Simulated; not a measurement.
# AlSnH5S: results and run times by method

AlSnH5S has 8 atoms, and is taken here as neutral and with spin multiplicity 1. A run at the r²SCAN-D4/def2-SVP level (87 basis functions) took 1.9 s, on 2 threads of an Arm Neoverse V1. Every run below took under ten seconds.

Neighbour distances include: Sn–S 2.76 Å, Al–Sn 2.55 Å, Al–S 2.40 Å, Sn–H 1.82 Å. No bond of normal length joins AlSnH3S, H and H, which come within 0.83 Å. Single points, computed with an electronic-structure code. Each one ran with 2 threads of an Arm Neoverse V1.
- r²SCAN-D4 (def2-SVP, 87 functions; no search from other starts; core potential): 1.9 s; energy −857.72187 hartree
- HF (STO-3G, 50 functions): 0.40 s; energy −6598.28756 hartree

No ratio is drawn from the two times, since the runs differ in settings.

The r²SCAN-D4/def2-SVP run was launched with `dft run input.yaml --threads 2 --pin off --max-ram 4350MiB --events-out events.jsonl --progress --plain --runs-dir runs`.

Each time is the wall time of a single run on a shared host, where other jobs can slow it. The times of the program are those of a development build of December 2026. Unless noted, its times include a search for a lower state from other starts. Results belong to these settings; their convergence is not shown here.
